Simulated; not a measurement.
# CH4ClFSiTe: results and run times by method

CH4ClFSiTe (SMILES C[Te][SiH](F)Cl) has 9 atoms, and is taken here as neutral and with spin multiplicity 1. A run at the CCSD(T)/def2-SVP level (110 basis functions) needed 17 s, on 2 threads of an Arm Neoverse V1. Every run below took under a minute.

Neighbour distances include: Si–Te 2.46 Å, C–Te 2.17 Å, Si–Cl 2.05 Å, Si–F 1.62 Å. Single points, run with an electronic-structure code. Settings: core potential. Each one ran with 2 threads of an Arm Neoverse V1.

| Method | Basis | Energy (hartree) | Correlation energy (hartree) | Wall time | Notes |
| --- | --- | --- | --- | --- | --- |
| MP2 | def2-TZVPP (252 functions) | −1156.49458 | −1.20026 | 9.0 s | 16 frozen orbitals |
| CCSD(T) | def2-SVP (110 functions) | −1155.57842 | −0.73973 | 17 s | 16 frozen orbitals |

No ratio is drawn from the two times, since the runs differ in settings.

Another geometry was used too. Neighbour distances include: Si–Te 2.48 Å, C–Te 2.17 Å, Si–Cl 2.00 Å, Si–F 1.62 Å. Single point, computed with an electronic-structure code. Settings: def2-SVP (110 functions); no search from other starts; core potential. r²SCAN-D4 took 2.5 s on 2 threads of an Arm Neoverse V1. Result: energy −1157.82784 hartree.

The CCSD(T)/def2-SVP run was launched with `dft run input.yaml --threads 2 --pin off --max-ram 4350MiB --events-out events.jsonl --progress --plain --runs-dir runs`.

Each time is the wall time of a single run on a host shared with other jobs, which makes it rough. The program was a development build of December 2026, and later builds may differ in speed. Unless noted, its times include a search for a lower state from other starts. The results hold for the settings shown, and need not be converged.
